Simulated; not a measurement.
# How long does PBE0 take for C2H10B2N2?

C2H10B2N2 (SMILES CB(C)NBN) has 16 atoms, and is taken here as neutral and with spin multiplicity 3, which need not be its ground state. A run at the PBE0/def2-SVPD level (200 basis functions) took 16 s, on 4 threads of an Arm Neoverse V1. Every run below took under a minute.

Neighbour distances include: B–N 1.41 to 1.44 Å, B–C 1.58 to 1.59 Å, N–H 1.01 to 1.02 Å, C–H 1.10 to 1.11 Å. Single point, run with an electronic-structure code. Settings: def2-SVPD (200 functions); unrestricted. PBE0 took 16 s on 4 threads of an Arm Neoverse V1. Result: energy −240.90338 hartree.

Another geometry was used too. Neighbour distances include: B–N 1.39 to 1.43 Å, B–C 1.59 Å, N–H 1.00 to 1.01 Å, C–H 1.09 Å. Single point, run with an electronic-structure code. Settings: def2-SVP (134 functions); unrestricted; no search from other starts. r²SCAN-D4 took 3.3 s on 4 threads of an Arm Neoverse V1. Result: energy −241.03676 hartree.

The PBE0/def2-SVPD run was launched with `dft run input.yaml --threads 4 --pin off --max-ram 7830MiB --events-out events.jsonl --progress --plain --runs-dir runs`.

Times are wall-clock times, each measured once on a shared host, where other jobs can slow it. The times of the program are those of a development build of December 2026. Unless noted, its times include a search for a lower state from other starts. The results hold for the settings shown, and need not be converged.
